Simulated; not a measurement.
CClF2Ge: results and run times by method

CClF2Ge has 5 atoms, and is taken here with a charge of +1 and with spin multiplicity 1. A run at the r²SCAN-D4/def2-SVP level (92 basis functions) finished in 1.2 s, on 1 thread of an Intel Xeon 6975P-C (Granite Rapids). Every run below took under ten seconds.

Neighbour distances: Ge–F 1.74 Å, C–Cl 1.58 Å, C–F 1.43 Å. No bond of normal length joins CClF and GeF, which come within 2.25 Å. Single points, run with an electronic-structure code. Each run used 1 thread of an Intel Xeon 6975P-C (Granite Rapids).

Method     Basis                    Energy (hartree)  HOMO–LUMO gap (eV)  Wall time  Notes
r²SCAN-D4  def2-SVP (92 functions)  −2773.87368       2.01                1.2 s      no search from other starts
HF         STO-3G (42 functions)    −2739.46631       –                   0.22 s

No cost ratio is given, since the runs differ in settings.

The r²SCAN-D4/def2-SVP run was launched with:
    dft run input.yaml --threads 1 --pin off --max-ram 2610MiB --events-out events.jsonl --progress --plain --runs-dir runs

Each time is the wall time of a single run on a shared host, where other jobs can slow it. The times of the program are those of a development build of December 2026. Unless noted, its times include a search for a lower state from other starts. Results belong to these settings; their convergence is not shown here.
